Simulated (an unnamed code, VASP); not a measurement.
# Ba3HfO: PBE and r²SCAN

The system is a crystal of composition Ba3HfO. A relaxation of cell and atoms at the r²SCAN level (5 atoms, 6×6×6 k mesh) needed 3.3 min in the unnamed code, on 1 thread of an AMD EPYC (Zen 3).

Starting cell: 5 atoms, space group Pm-3m, edges of 5.619 Å, angles of 90°, 35.48 Å³ per atom. Relaxation of cell and atoms, computed with the unnamed code. Further output: fields on a grid. Settings: plane waves to 500 eV with PAW; a 6×6×6 k mesh; no spin polarisation. r²SCAN took 3.3 min on 1 thread of an AMD EPYC (Zen 3). Result: relaxed volume 32.93 Å³/atom, no gap.

Starting cell: 5 atoms, space group Pm-3m, edges of 5.973 Å, angles of 90°, 42.63 Å³ per atom. Relaxation of cell and atoms, run with VASP 6.6.1. Settings: plane waves to 600 eV with PAW (Ba_sv, Hf_pv, O); a 6×6×6 k mesh; no spin polarisation; PBE with 1 MPI rank on an Intel Xeon 6975P-C (Granite Rapids). Result: relaxed volume 44.26 Å³/atom, no gap.

The r²SCAN run was launched with `dft run input.yaml --threads 1 --pin off --max-ram 2560MiB --backend cpu --events-out ev --progress --plain --runs-dir out`.

Times are wall-clock times, each measured once on a shared host, where other jobs can slow it. The times of the unnamed code are those of a development build of December 2026. The results hold for the settings shown, and need not be converged.
